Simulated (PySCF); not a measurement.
# C6H7ClF2 at 2 levels of theory: results, times and hardware

C6H7ClF2 (SMILES C=C(F)C(F)=C(Cl)CC) has 16 atoms, and is taken here as neutral and with spin multiplicity 1. A TDDFT calculation at the PBE0/def2-SVPD level (249 basis functions) needed 55 s in PySCF, on 1 thread of an Arm Neoverse V1.

Neighbour distances: C–Cl 1.73 Å, C–F 1.35 to 1.36 Å, C–C 1.33 to 1.53 Å, C–H 1.07 to 1.09 Å. TDDFT calculations with polarisability, run with PySCF 2.14.0 (with in-house routines). Settings: def2-SVPD (249 functions); density fitting. Hardware for each run: 1 thread of an Arm Neoverse V1.

| Method | Lowest singlet excitation (eV) | HOMO–LUMO gap (eV) | Wall time | Notes |
| --- | --- | --- | --- | --- |
| KT2 | 4.87 | 3.62 | 64 s | 3 singlets and 5 triplets |
| PBE0 | 5.24 | 5.48 | 55 s | 6 singlets and 2 triplets |

No ratio is drawn from the two times, since the runs differ in settings.

Each time is the wall time of a single run on a host shared with other jobs, which makes it rough. The results hold for the settings shown, and need not be converged.
